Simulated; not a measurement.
# What PBE and r²SCAN cost for BaSr3Te4

The system is a crystal of composition BaSr3Te4. A run at the r²SCAN level (8 atoms, 6×6×6 k mesh) needed 46 s, on 2 threads of an Arm Neoverse V2. Every run below took under a minute.

Cell: 8 atoms, space group I4/mmm, edges of 8.327 Å, angles of 131.7°, 131.7° and 70.7°, 39.38 Å³ per atom. Single points with forces, stress and bands on a path, run with an electronic-structure code. Settings: a 6×6×6 k mesh; no spin polarisation. Each one ran with 2 threads of an Arm Neoverse V2.

| Method | Basis | Gap (eV) | Pressure (GPa) | Largest force (eV/Å) | Wall time |
| --- | --- | --- | --- | --- | --- |
| PBE | PAW, 420 eV | 1.73 | 0.1 | 0.007 | 20 s |
| r²SCAN | PAW, 500 eV | 2.12 | 0.0 | 0.000 | 46 s |

No ratio is drawn from the two times, since the runs differ in settings.

The r²SCAN run was launched with `dft run input.yaml --threads 2 --pin off --max-ram 3686MiB --backend cpu --events-out ev --progress --plain --runs-dir out`.

Times are wall-clock times, each measured once on a shared host, where other jobs can slow it. The program was a development build of December 2026, and later builds may differ in speed. Gaps are read on the k mesh, which can miss the band edges. The results hold for the settings shown, and need not be converged.
